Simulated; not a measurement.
# C2H5IOSi at 8 levels of theory: results, times and hardware

C2H5IOSi has 10 atoms, and is taken here as neutral and with spin multiplicity 1. A run at the CCSD(T)/def2-TZVPP level (255 basis functions) took 5.3 min, on 4 threads of an Arm Neoverse V2. Every run below took under ten minutes.

Neighbour distances include: C–I 2.18 Å, Si–O 1.69 Å, Si–C 1.87 to 2.26 Å, C–O 1.41 Å. Single points, computed with an electronic-structure code. Settings: core potential. Each one ran with 4 threads of an Arm Neoverse V2.

| Method | Basis | Energy (hartree) | Correlation energy (hartree) | HOMO–LUMO gap (eV) | Dipole (D) | Wall time | Notes |
| --- | --- | --- | --- | --- | --- | --- | --- |
| PBE-D4 | def2-TZVPP (255 functions) | −741.38975 | – | 4.19 | 2.82 | 3.1 s | also forces |
| r²SCAN-D4 | def2-TZVPP (255 functions) | −741.73665 | – | 4.64 | 2.98 | 5.5 s | also forces |
| B3LYP-D4 | def2-TZVPP (255 functions) | −741.86139 | – | 5.75 | 2.92 | 6.5 s | also forces |
| PBE0-D4 | def2-TZVPP (255 functions) | −741.45212 | – | 6.23 | – | 4.0 s |  |
| ωB97X-V | def2-TZVPP (255 functions) | −741.62461 | – | 10.61 | – | 10 s |  |
| B2PLYP | def2-TZVPP (255 functions) | −741.31907 | – | – | – | 8.0 s | 12 frozen orbitals |
| MP2 | def2-QZVPP (473 functions) | −740.60985 | −1.40938 | – | – | 27 s | 12 frozen orbitals |
| CCSD(T) | def2-TZVPP (255 functions) | −740.41205 | −1.22908 | – | – | 5.3 min | 12 frozen orbitals |

On like hardware and at like settings, r²SCAN-D4/def2-TZVPP took about 1.8 times as long as PBE-D4/def2-TZVPP, and B3LYP-D4/def2-TZVPP about 2.1 times. No ratio to PBE-D4/def2-TZVPP is drawn for the other higher levels, since the runs differ in settings.

The CCSD(T)/def2-TZVPP run was launched with `dft run in.yaml --threads 4 --pin off --events-out ev --progress --plain --max-ram 10444MiB`.

Times are wall-clock times, each measured once on a shared host, where other jobs can slow it. The times of the program are those of a development build of December 2026. Unless noted, its times include a search for a lower state from other starts. The results hold for the settings shown, and need not be converged.
